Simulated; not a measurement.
# What PBE and r²SCAN cost for TiNi2Al

The system is a crystal of composition TiNi2Al. A run at the r²SCAN level (4 atoms, 14×14×8 k mesh) finished in 6.5 min, on 1 thread of an Arm Neoverse V1.

Cell: 4 atoms, space group P4/mmm, edges of 2.989, 2.989 and 5.830 Å, angles of 90°, 13.02 Å³ per atom. Single points with forces, stress, bands on a path, DOS, Bader charges, populations and fields on a grid, run with an electronic-structure code. Settings: a 14×14×8 k mesh. Each one ran with 1 thread of an Arm Neoverse V1.

| Method | Basis | Gap (eV) | Pressure (GPa) | Largest force (eV/Å) | Wall time | Notes |
| --- | --- | --- | --- | --- | --- | --- |
| PBE | PAW, 420 eV | none | 0.0 | 0.000 | 78 s | no spin polarisation |
| PBEsol | PAW, 420 eV | none | −5.9 | 0.107 | 82 s | no spin polarisation |
| r²SCAN | PAW, 500 eV | none | −4.4 | 0.061 | 6.5 min | spin-polarised |

No ratio to PBE is drawn for r²SCAN, since the runs differ in settings.

The r²SCAN run was launched with `dft run input.yaml --threads 1 --pin off --max-ram 2560MiB --backend cpu --events-out ev --progress --plain --runs-dir out`.

Each time is the wall time of a single run on a shared host, where other jobs can slow it. The program was a development build of December 2026, and later builds may differ in speed. With spin, its times can include a search for a lower state. Some runs may not have reached the lowest state. The results hold for the settings shown, and need not be converged.
